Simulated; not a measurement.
Timings for Al10As9H26: PBE, RPA@PBE and more

Al10As9H26 has 45 atoms, and is taken here with a charge of −1 and with spin multiplicity 1. A run at the RPA@PBE/def2-SVP level (598 basis functions) needed 14 s, on one NVIDIA H100 GPU and 4 threads of an AMD EPYC 7R13 (Zen 3), building on an earlier run.

Neighbour distances: Al–As 2.45 to 2.57 Å, As–H 1.52 to 1.53 Å, Al–H 1.60 to 1.61 Å. Single points, run with an electronic-structure code. Settings: no search from other starts. Hardware for each run: one NVIDIA H100 GPU and 4 threads of an AMD EPYC 7R13 (Zen 3).

Method     Basis                      Energy (hartree)  Correlation energy (hartree)  HOMO–LUMO gap (eV)  Wall time  Notes
LDA        def2-TZVP (958 functions)  −22523.27903      –                             3.53                6.0 s      density fitting; started from an earlier run
PBE-D4     def2-TZVP (958 functions)  −22559.18003      –                             3.62                7.5 s      density fitting; started from an earlier run; also forces
B97M-V     def2-TZVP (958 functions)  −22559.28050      –                             3.93                13 s       density fitting; started from an earlier run
r²SCAN-D4  def2-TZVP (958 functions)  −22563.23235      –                             3.99                10 s       density fitting; started from an earlier run; also forces
HF         6-31G (425 functions)      −22539.10151      –                             10.45               3.0 s      density fitting
B3LYP-D4   6-31G (425 functions)      −22560.58600      –                             5.27                4.2 s      density fitting
PBE0-D4    def2-TZVP (958 functions)  −22560.04305      –                             5.25                7.5 s      density fitting; started from an earlier run
MP2        def2-SVP (598 functions)   −22542.33368      −2.88361                      –                   11 s       131 frozen orbitals; started from an earlier run
RPA@PBE    def2-SVP (598 functions)   −22543.83084      −4.65207                      –                   14 s       131 frozen orbitals; started from an earlier run

No ratio to PBE-D4/def2-TZVP is drawn for the higher levels, because of different settings or a start from an earlier run.

The RPA@PBE/def2-SVP run was launched with:
    dft run in.yaml --threads 4 --pin off --events-out ev --progress --plain --max-ram 46080MiB --backend cuda --devices 0, --max-vram 37GiB

Times are wall-clock times, each measured once on a shared host, where other jobs can slow it. Other jobs may have used the GPU too. The times of the program are those of a development build of December 2026. Results belong to these settings; their convergence is not shown here.
